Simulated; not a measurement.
# How long does PBE0 take for CH4AlIn?

CH4AlIn (SMILES [AlH2][CH2][In]) has 7 atoms, and is taken here as neutral and with spin multiplicity 3, which need not be its ground state. A run at the PBE0/def2-TZVPD level (172 basis functions) needed 41 s, on 1 thread of an Arm Neoverse V2. Every run below took under a minute.

Neighbour distances: In–C 2.30 Å, Al–C 1.92 Å, Al–H 1.59 Å, C–H 1.11 Å. Single point, run with an electronic-structure code. Settings: def2-TZVPD (172 functions); unrestricted; core potential. PBE0 took 41 s on 1 thread of an Arm Neoverse V2. Result: energy −472.83883 hartree.

Another geometry was used too. Neighbour distances: In–C 2.36 Å, Al–C 1.96 Å, Al–H 1.57 Å, C–H 1.12 Å. Single point, computed with an electronic-structure code. Settings: def2-SVP (78 functions); unrestricted; no search from other starts; core potential. r²SCAN-D4 took 6.3 s on 1 thread of an Arm Neoverse V2. Result: energy −472.87347 hartree.

The PBE0/def2-TZVPD run was launched with `dft run input.yaml --threads 1 --pin off --max-ram 2610MiB --events-out events.jsonl --progress --plain --runs-dir runs`.

Each time is the wall time of a single run on a shared host, where other jobs can slow it. The times of the program are those of a development build of December 2026. Unless noted, its times include a search for a lower state from other starts. The results hold for the settings shown, and need not be converged.
